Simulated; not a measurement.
# Timings for K2Sn2Cl6: PBE, PBE0 and more

K2Sn2Cl6 has 10 atoms, and is taken here with a charge of −1 and with spin multiplicity 2. A run at the PBE0-D4/def2-TZVP level (388 basis functions) needed 2.4 min, on 6 threads of an Intel Xeon at 2.5 GHz. Every run below took under ten minutes.

Neighbour distances: K–Sn 3.76 to 3.81 Å, Sn–Cl 2.49 to 2.59 Å, K–K 4.08 Å, K–Cl 2.98 to 3.21 Å. Single points, run with an electronic-structure code. Settings: def2-TZVP (388 functions); unrestricted; no search from other starts; core potential. Hardware for each run: 6 threads of an Intel Xeon at 2.5 GHz.
- PBE-D4 (started from an earlier run): 68 s; energy −4388.77525 hartree
- B97M-V (started from an earlier run): 6.4 min; energy −4389.30913 hartree
- PBE0-D4: 2.4 min; energy −4389.09417 hartree

No ratio to PBE-D4 is drawn for B97M-V or PBE0-D4, because of different settings or a start from an earlier run. The highest filled level lies above zero in at least one run, where the extra charge is then held only by the finite basis.

The PBE0-D4 run was launched with `dft run in.yaml --threads 6 --pin off --events-out ev --progress --plain --max-ram 7833MiB`.

Each time is the wall time of a single run on a host shared with other jobs, which makes it rough. The program was a development build of December 2026, and later builds may differ in speed. Results belong to these settings; their convergence is not shown here.
